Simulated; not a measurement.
# The cost of calculations on C7H6OS

C7H6OS (SMILES C#Cc1cc(OC)cs1) has 15 atoms, and is taken here as neutral and with spin multiplicity 1. A run at the CCSD(T)/def2-SVP level (160 basis functions) needed 81 s, on 2 threads of an Intel Xeon Platinum 8259CL (Cascade Lake). Every run below took under five minutes.

Neighbour distances: C–S 1.73 to 1.76 Å, C–O 1.36 to 1.42 Å, C–C 1.23 to 1.43 Å, C–H 1.08 to 1.11 Å. Single points, computed with an electronic-structure code. Each run used 2 threads of an Intel Xeon Platinum 8259CL (Cascade Lake).

| Method | Basis | Energy (hartree) | Correlation energy (hartree) | Wall time | Notes |
| --- | --- | --- | --- | --- | --- |
| MP2 | def2-TZVPP (374 functions) | −742.51023 | −1.51350 | 30 s | 13 frozen orbitals |
| CCSD(T) | def2-SVP (160 functions) | −741.80096 | −1.33216 | 81 s | 13 frozen orbitals |

No ratio is drawn from the two times, since the runs differ in settings.

Another geometry was used too. Neighbour distances: C–S 1.72 to 1.74 Å, C–O 1.36 to 1.41 Å, C–C 1.20 to 1.42 Å, C–H 1.05 to 1.10 Å. Single point, computed with an electronic-structure code. Settings: def2-SVP (160 functions); no search from other starts. r²SCAN-D4 took 3.9 s on 2 threads of an Intel Xeon Platinum 8259CL (Cascade Lake). Result: energy −743.07441 hartree, HOMO–LUMO gap 3.71 eV.

The CCSD(T)/def2-SVP run was launched with `dft run input.yaml --threads 2 --pin off --max-ram 5220MiB --events-out events.jsonl --progress --plain --runs-dir runs`.

Each time is the wall time of a single run on a shared host, where other jobs can slow it. The times of the program are those of a development build of December 2026. Unless noted, its times include a search for a lower state from other starts. Results belong to these settings; their convergence is not shown here.
